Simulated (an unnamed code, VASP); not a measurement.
# How long does HSE06 take for Li33Cl32?

The system is a supercell of composition Li33Cl32 with a charge of +1 per cell. A run at the HSE06 level (65 atoms, 1×1×1 shifted k mesh) needed 18 s in the unnamed code, on one NVIDIA GB300 GPU and 8 threads of an Arm Neoverse V2.

Cell: 65 atoms, edges of 10.133 Å, angles of 90°, 16.01 Å³ per atom. Single point with forces, populations and analysis of states, run with the unnamed code. Settings: plane waves to 420 eV with PAW; a 1×1×1 shifted k mesh; no spin polarisation; symmetry off. HSE06 took 18 s on one NVIDIA GB300 GPU and 8 threads of an Arm Neoverse V2. Result: gap 8.36 eV, largest force 0.034 eV/Å.

The cell is the same as above. Single point with forces and stress, run with VASP 6.6.1. Settings: plane waves to 520 eV with PAW (Cl, Li_sv); a 1×1×1 shifted k mesh; no spin polarisation; symmetry off. PBEsol result: largest force 0.019 eV/Å.

The HSE06 run was launched with `dft run in.yaml --threads 8 --pin off --max-ram 118750MiB --runs-dir r --events-out ev --progress --plain --backend cuda --devices 0,`.

Times are wall-clock times, each measured once on a host shared with other jobs, which makes it rough. Other jobs may have used the GPU too. The times of the unnamed code are those of a development build of December 2026. Gaps lie between the cell's highest filled and lowest empty level on the k mesh. The results hold for the settings shown, and need not be converged.
